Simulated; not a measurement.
BSiNH6O: results and run times by method

BSiNH6O (SMILES NB(O)[SiH3]) has 10 atoms, and is taken here as neutral and with spin multiplicity 1. A geometry optimisation at the PBE0-D4/def2-SVPD level (135 basis functions) needed 63 s, on 2 threads of an Intel Xeon Platinum 8375C (Ice Lake).

Neighbour distances at the start include: B–Si 1.90 Å, B–O 1.44 Å, B–N 1.47 Å, Si–H 1.45 to 1.55 Å. Geometry optimisations, run with an electronic-structure code.

Method   Basis                      Energy (hartree)  Dipole (D)  Wall time  Hardware                                         Notes
PBE-D4   STO-3G (30 functions)      −442.21260        0.84        14 s       1 thread, Arm Neoverse V2                        no search from other starts
PBE0-D4  def2-SVPD (135 functions)  −447.52254        0.78        63 s       2 threads, Intel Xeon Platinum 8375C (Ice Lake)

No ratio is drawn from the two times, since the runs differ in hardware and settings.

The PBE0-D4/def2-SVPD run was launched with:
    dft run input.yaml --threads 2 --pin off --max-ram 3072MiB --backend cpu --events-out ev --progress --plain --runs-dir out

Times are wall-clock times, each measured once on a host shared with other jobs, which makes it rough. The times of the program are those of a development build of December 2026. Unless noted, its times include a search for a lower state from other starts. The results hold for the settings shown, and need not be converged.
